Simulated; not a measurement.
# How long does CCSD(T) take for C2H9AlOSi?

C2H9AlOSi has 14 atoms, and is taken here as neutral and with spin multiplicity 1. A run at the CCSD(T)/def2-SVP level (123 basis functions) took 20 s, on 2 threads of an AMD EPYC 7R43 (Zen 3). Every run below took under a minute.

Neighbour distances include: Al–O 1.98 Å, Si–C 1.87 Å, Al–C 1.96 to 1.98 Å, C–O 1.53 Å. Single points, run with an electronic-structure code. Each run used 2 threads of an AMD EPYC 7R43 (Zen 3).

| Method | Basis | Energy (hartree) | Correlation energy (hartree) | Wall time | Notes |
| --- | --- | --- | --- | --- | --- |
| MP2 | def2-TZVPP (303 functions) | −687.55773 | −0.80536 | 14 s | 13 frozen orbitals |
| CCSD(T) | def2-SVP (123 functions) | −687.11296 | −0.72966 | 20 s | 13 frozen orbitals |

No ratio is drawn from the two times, since the runs differ in settings.

Another geometry was used too. Neighbour distances include: Al–O 1.83 Å, Si–C 1.89 Å, Al–C 1.99 to 2.01 Å, C–O 1.54 Å. Single point, run with an electronic-structure code. Settings: def2-SVP (123 functions); no search from other starts. r²SCAN-D4 took 4.2 s on 2 threads of an AMD EPYC 7R43 (Zen 3). Result: energy −688.31762 hartree, HOMO–LUMO gap 5.98 eV.

The CCSD(T)/def2-SVP run was launched with `dft run input.yaml --threads 2 --pin off --max-ram 5220MiB --events-out events.jsonl --progress --plain --runs-dir runs`.

Times are wall-clock times, each measured once on a host shared with other jobs, which makes it rough. The times of the program are those of a development build of December 2026. Unless noted, its times include a search for a lower state from other starts. Results belong to these settings; their convergence is not shown here.
